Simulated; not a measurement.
CH5AlOS: results and run times by method

CH5AlOS (SMILES C[S][AlH][OH]) has 9 atoms, and is taken here as neutral and with spin multiplicity 3, which need not be its ground state. A run at the PBE-QIDH/aug-pcseg-2 level (307 basis functions) took 2.4 min, on 2 threads of an Arm Neoverse V1. Every run below took under five minutes.

Neighbour distances include: Al–S 2.20 Å, C–S 1.83 Å, Al–O 1.63 Å, Al–H 1.52 Å. Single point, run with an electronic-structure code. Settings: def2-SVP (89 functions); unrestricted; no search from other starts. r²SCAN-D4 took 19 s on 1 thread of an Intel Xeon at 2.5 GHz (Skylake/Cascade Lake). Result: energy −756.44651 hartree.

A busy host probably lengthened the run of r²SCAN-D4.

Another geometry was used too. Neighbour distances include: Al–S 2.17 Å, C–S 1.82 Å, Al–O 1.69 Å, Al–H 1.57 Å. Single point, run with an electronic-structure code. Settings: aug-pcseg-2 (307 functions); unrestricted. PBE-QIDH (12 frozen orbitals) took 2.4 min on 2 threads of an Arm Neoverse V1. Result: energy −756.35926 hartree.

The PBE-QIDH/aug-pcseg-2 run was launched with:
    dft run in.yaml --threads 2 --pin off --events-out ev --progress --plain --max-ram 4352MiB

Times are wall-clock times, each measured once on a host shared with other jobs, which makes it rough. The program was a development build of December 2026, and later builds may differ in speed. Unless noted, its times include a search for a lower state from other starts. Results belong to these settings; their convergence is not shown here.
